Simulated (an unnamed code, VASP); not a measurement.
# NpTe3 at 2 levels of theory: results, times and hardware

The system is a crystal of composition NpTe3. A relaxation at fixed volume at the r²SCAN-D4+U level (8 atoms, 6×6×6 k mesh) finished in 3.4 min in the unnamed code, on 8 threads of an Arm Neoverse V2, building on an earlier run.

Starting cell: 8 atoms, space group Cmcm, edges of 13.988, 13.988 and 4.402 Å, angles of 90°, 90° and 161.9°, 33.46 Å³ per atom. Relaxation at fixed volume, run with the unnamed code. Further output: populations. Settings: plane waves to 500 eV with PAW; a 6×6×6 k mesh; spin-polarised; started from an earlier run. r²SCAN-D4+U (U = 2 eV on Np) took 3.4 min on 8 threads of an Arm Neoverse V2. Result: no gap, net moment 7.78 μB.

The cell is the same as at the start above. Single point with forces, stress and populations, computed with VASP 6.6.1. Settings: plane waves to 500 eV with PAW (Np, Te); a 6×6×6 k mesh; spin-polarised; PBE+U (U = 4 eV on Np). Result: no gap, pressure −1.3 GPa, largest force 0.439 eV/Å, net moment 7.40 μB.

The r²SCAN-D4+U run was launched with `dft run input.yaml --threads 8 --pin off --max-ram 12288MiB --backend cpu --events-out ev --progress --plain --runs-dir out`.

Each time is the wall time of a single run on a shared host, where other jobs can slow it. The unnamed code was a development build of December 2026, and later builds may differ in speed. Some runs may not have reached the lowest state. Results belong to these settings; their convergence is not shown here.
